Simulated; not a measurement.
# Timings for AlHOBr: PBE, CCSD(T) and more

AlHOBr (SMILES [O][AlH][Br]) has 4 atoms, and is taken here as neutral and with spin multiplicity 2. A run at the CCSD(T)/def2-TZVPP level (135 basis functions) took 72 s, on 2 threads of an Intel Xeon Platinum 8259CL (Cascade Lake). Every run below took under five minutes.

Neighbour distances: Al–Br 2.24 Å, Al–O 1.73 Å, Al–H 1.57 Å. Single points, computed with an electronic-structure code. Settings: def2-TZVPP (135 functions); unrestricted. Each one ran with 2 threads of an Intel Xeon Platinum 8259CL (Cascade Lake).

| Method | Energy (hartree) | Correlation energy (hartree) | Wall time | Notes |
| --- | --- | --- | --- | --- |
| PBE-D4 | −2891.87241 | – | 9.5 s |  |
| r²SCAN-D4 | −2892.40202 | – | 13 s |  |
| B3LYP-D4 | −2892.53407 | – | 11 s |  |
| PBE0-D4 | −2891.98542 | – | 12 s |  |
| ωB97M-V | −2892.29710 | – | 28 s |  |
| CCSD(T) | −2890.46254 | −0.57250 | 72 s | 15 frozen orbitals |

No ratio to PBE-D4 is drawn for the higher levels, because of different settings or searches for a lower state.

The CCSD(T) run was launched with `dft run in.yaml --threads 2 --pin off --events-out ev --progress --plain --max-ram 4352MiB`.

Times are wall-clock times, each measured once on a shared host, where other jobs can slow it. The program was a development build of December 2026, and later builds may differ in speed. Unless noted, its times include a search for a lower state from other starts. The results hold for the settings shown, and need not be converged.
